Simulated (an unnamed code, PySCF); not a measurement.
C6H5O2S: results and run times by method

C6H5O2S (SMILES O=C(O)c1ccc[s+]c1) has 14 atoms, and is taken here with a charge of +1 and with spin multiplicity 1. A run at the CCSD(T)/def2-SVP level (155 basis functions) took 61 s in the unnamed code, on 4 threads of an Arm Neoverse V1.

Neighbour distances include: C–S 1.68 to 1.69 Å, C–O 1.20 to 1.32 Å, C–C 1.38 to 1.51 Å, O–H 0.97 Å. Single points, run with the unnamed code. Hardware for each run: 4 threads of an Arm Neoverse V1.

Method   Basis                       Energy (hartree)  Correlation energy (hartree)  Wall time  Notes
MP2      def2-TZVPP (360 functions)  −778.84789        −1.54848                      15 s       13 frozen orbitals
CCSD(T)  def2-SVP (155 functions)    −778.06769        −1.34910                      61 s       13 frozen orbitals

No cost ratio is given, since the runs differ in settings.

Another geometry was used too. Neighbour distances include: C–S 1.68 to 1.69 Å, C–O 1.20 to 1.32 Å, C–C 1.37 to 1.52 Å, O–H 0.97 Å. TDDFT calculation with polarisability and fields on a grid, run with PySCF 2.14.0 (with in-house routines). Settings: def2-SVPD (233 functions); density fitting; PBE0 (6 singlets and 2 triplets). Result: lowest singlet excitation 3.61 eV, HOMO–LUMO gap 4.66 eV.

Neighbour distances include: C–S 1.68 to 1.69 Å, C–O 1.20 to 1.32 Å, C–C 1.37 to 1.52 Å, O–H 0.97 Å. Single point, run with the unnamed code. Settings: def2-SVP (155 functions); no search from other starts. r²SCAN-D4 took 2.8 s on 4 threads of an Arm Neoverse V1. Result: energy −779.39113 hartree.

The CCSD(T)/def2-SVP run was launched with:
    dft run input.yaml --threads 4 --pin off --max-ram 7830MiB --events-out events.jsonl --progress --plain --runs-dir runs

Each time is the wall time of a single run on a shared host, where other jobs can slow it. The unnamed code was a development build of December 2026, and later builds may differ in speed. Unless noted, its times include a search for a lower state from other starts. Results belong to these settings; their convergence is not shown here.
